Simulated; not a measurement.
# Timings for C3H9BOSi: LDA and B3LYP

C3H9BOSi (SMILES C=COBC[SiH3]) has 15 atoms, and is taken here as neutral and with spin multiplicity 1. A geometry optimisation at the B3LYP-D4/STO-3G level (43 basis functions) finished in 2.3 min, on 1 thread of an Intel Xeon Platinum 8488C (Sapphire Rapids). Every run below took under five minutes.

Neighbour distances at the start include: Si–C 1.88 Å, C–O 1.39 Å, B–O 1.59 Å, C–C 1.30 Å. Geometry optimisations, run with an electronic-structure code.

| Method | Basis | Energy (hartree) | Dipole (D) | Wall time | Hardware | Notes |
| --- | --- | --- | --- | --- | --- | --- |
| LDA | 6-31G (76 functions) | −506.07430 | 0.70 | 2.7 min | 1 thread, Intel Xeon at 2.5 GHz (Skylake/Cascade Lake) |  |
| B3LYP-D4 | STO-3G (43 functions) | −503.23663 | 0.65 | 2.3 min | 1 thread, Intel Xeon Platinum 8488C (Sapphire Rapids) | unrestricted |

No ratio is drawn from the two times, since the runs differ in hardware and settings.

The B3LYP-D4/STO-3G run was launched with `dft run input.yaml --threads 1 --pin off --max-ram 2048MiB --backend cpu --events-out ev --progress --plain --runs-dir out`.

Times are wall-clock times, each measured once on a host shared with other jobs, which makes it rough. The times of the program are those of a development build of December 2026. Unless noted, its times include a search for a lower state from other starts. Results belong to these settings; their convergence is not shown here.
